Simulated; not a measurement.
What PBE and CCSDT(Q) cost for BGeP

BGeP has 3 atoms, and is taken here as neutral and with spin multiplicity 1. A run at the CCSDT(Q)/cc-pVTZ level (107 basis functions) finished in 60 s, on one NVIDIA H100 GPU and 2 threads of an AMD EPYC 7R13 (Zen 3). Every run below took under five minutes.

Neighbour distances: Ge–P 2.24 Å, B–Ge 2.18 Å, B–P 1.79 Å. Single points, computed with an electronic-structure code. Settings: cc-pVTZ (107 functions).

Method    Energy (hartree)  Correlation energy (hartree)  Wall time  Hardware                                            Notes
PBE       −2442.66110       –                             11 s       1 thread, AMD EPYC 7R13 (Zen 3)                     unrestricted
r²SCAN    −2443.11572       –                             23 s       1 thread, AMD EPYC 7R13 (Zen 3)                     unrestricted
HF        −2440.75791       –                             11 s       1 thread, AMD EPYC 7R13 (Zen 3)                     unrestricted
B3LYP     −2443.22975       –                             10 s       1 thread, AMD EPYC 7R13 (Zen 3)                     unrestricted
PBE0      −2442.73949       –                             16 s       1 thread, AMD EPYC 7R13 (Zen 3)                     unrestricted
ωB97M-V   −2443.02206       –                             54 s       1 thread, AMD EPYC 7R13 (Zen 3)                     unrestricted
B2PLYP    −2442.60596       –                             20 s       1 thread, AMD EPYC 7R13 (Zen 3)                     20 frozen orbitals; unrestricted
RPA@PBE   −2441.25312       −0.54117                      15 s       1 thread, AMD EPYC 7R13 (Zen 3)                     20 frozen orbitals; unrestricted
CCSD(T)   −2441.10496       −0.34706                      65 s       1 × NVIDIA H100 + 2 threads, AMD EPYC 7R13 (Zen 3)  20 frozen orbitals; unrestricted
CCSDT(Q)  −2441.11139       −0.37317                      60 s       1 × NVIDIA H100 + 2 threads, AMD EPYC 7R13 (Zen 3)  20 frozen orbitals

No ratio to PBE is drawn for the higher levels, because of different hardware or settings or searches for a lower state. ⟨S²⟩ of the unrestricted determinant reaches 0.82, against 0.00 for a pure spin state. The T1 diagnostic reaches 0.064, so coupled cluster is less dependable here than usual.

The CCSDT(Q) run was launched with:
    dft run in.yaml --threads 2 --pin off --events-out ev --progress --plain --max-ram 24576MiB --backend cuda --devices 0, --max-vram 18GiB

Each time is the wall time of a single run on a host shared with other jobs, which makes it rough. Other jobs may have used the GPU too. The program was a development build of December 2026, and later builds may differ in speed. Unless noted, its times include a search for a lower state from other starts. Results belong to these settings; their convergence is not shown here.
